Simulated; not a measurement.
# C4H7F2N at 3 levels of theory: results, times and hardware

C4H7F2N (SMILES CC(=N)CC(F)F) has 14 atoms, and is taken here as neutral and with spin multiplicity 1. A run at the CCSD(T)/def2-SVP level (133 basis functions) took 48 s, on 2 threads of an Arm Neoverse V1. Every run below took under a minute.

Neighbour distances include: C–F 1.36 to 1.37 Å, C–N 1.27 Å, C–C 1.51 to 1.52 Å, N–H 1.03 Å. Single points, computed with an electronic-structure code. Hardware for each run: 2 threads of an Arm Neoverse V1.

| Method | Basis | Energy (hartree) | Correlation energy (hartree) | Wall time | Notes |
| --- | --- | --- | --- | --- | --- |
| MP2 | def2-TZVPP (315 functions) | −410.40424 | −1.36647 | 13 s | 7 frozen orbitals |
| CCSD(T) | def2-SVP (133 functions) | −409.71571 | −1.16482 | 48 s | 7 frozen orbitals |

No cost ratio is given, since the runs differ in settings.

Another geometry was used too. Neighbour distances include: C–F 1.35 to 1.36 Å, C–N 1.26 Å, C–C 1.50 to 1.52 Å, N–H 1.02 Å. Single point, computed with an electronic-structure code. Settings: def2-SVP (133 functions); no search from other starts. r²SCAN-D4 took 3.3 s on 2 threads of an Arm Neoverse V1. Result: energy −410.54617 hartree, HOMO–LUMO gap 5.25 eV.

The CCSD(T)/def2-SVP run was launched with `dft run input.yaml --threads 2 --pin off --max-ram 5220MiB --events-out events.jsonl --progress --plain --runs-dir runs`.

Times are wall-clock times, each measured once on a shared host, where other jobs can slow it. The program was a development build of December 2026, and later builds may differ in speed. Unless noted, its times include a search for a lower state from other starts. Results belong to these settings; their convergence is not shown here.
